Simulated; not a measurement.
# Timings for CdTe: PBE and r²SCAN

The system is a periodic cell of composition CdTe. A run at the r²SCAN level (64 atoms, 1×1×1 shifted k mesh) finished in 12 s, on one NVIDIA GB300 GPU and 8 threads of an Arm Neoverse V2. Every run below took under a minute.

Cell: 64 atoms, space group P1, edges of 12.979 Å, angles of 90°, 34.16 Å³ per atom. Single points with forces, populations and analysis of states, run with an electronic-structure code. Settings: a 1×1×1 shifted k mesh; no spin polarisation; symmetry off. Hardware for each run: one NVIDIA GB300 GPU and 8 threads of an Arm Neoverse V2.
- PBE (plane waves to 420 eV with PAW): 8.4 s; gap 1.57 eV, largest force 5.254 eV/Å
- r²SCAN (plane waves to 500 eV with PAW): 12 s; gap 1.98 eV, largest force 5.258 eV/Å

No ratio is drawn from the two times, since the runs differ in settings. The forces show that the atoms are well away from equilibrium.

Each time is the wall time of a single run on a shared host, where other jobs can slow it. Other jobs may have used the GPU too. The program was a development build of December 2026, and later builds may differ in speed. Gaps are read on the k mesh, which can miss the band edges. The results hold for the settings shown, and need not be converged.
